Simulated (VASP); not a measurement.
# Timings for Cu5N: PBEsol and r²SCAN

The system is a slab of composition Cu5N. A run at the r²SCAN level (6 atoms, 12×12×1 k mesh) finished in 17 min in VASP, with 1 MPI rank on an Intel Xeon Platinum 8259CL (Cascade Lake).

Cell: 6 atoms, edges of 2.531, 2.531 and 27.260 Å, angles of 90°, 90° and 120°. Single point with forces and stress, computed with VASP 6.6.1. Settings: plane waves to 520 eV with PAW (Cu, N); a 12×12×1 k mesh; no spin polarisation. r²SCAN took 17 min with 1 MPI rank on an Intel Xeon Platinum 8259CL (Cascade Lake). Result: no gap, largest force 0.146 eV/Å.

The time of r²SCAN includes a first step with PBE, which took 4.0 min.

Another structure of this composition: 6 atoms, edges of 2.520, 2.520 and 26.127 Å, angles of 90°. Single point with forces and stress, computed with VASP 6.6.1. Settings: plane waves to 520 eV with PAW (Cu, N); an 11×11×1 k mesh; no spin polarisation. PBEsol took 7.8 min with 1 MPI rank on a virtual AMD Turin. Result: no gap, largest force 0.178 eV/Å.

A busy host probably lengthened the run of PBEsol.

Each step of the r²SCAN run was launched with `mpirun -np 1 vasp_std > vasp.out`.

Each time is the wall time of a single run on a shared host, where other jobs can slow it. Results belong to these settings; their convergence is not shown here.
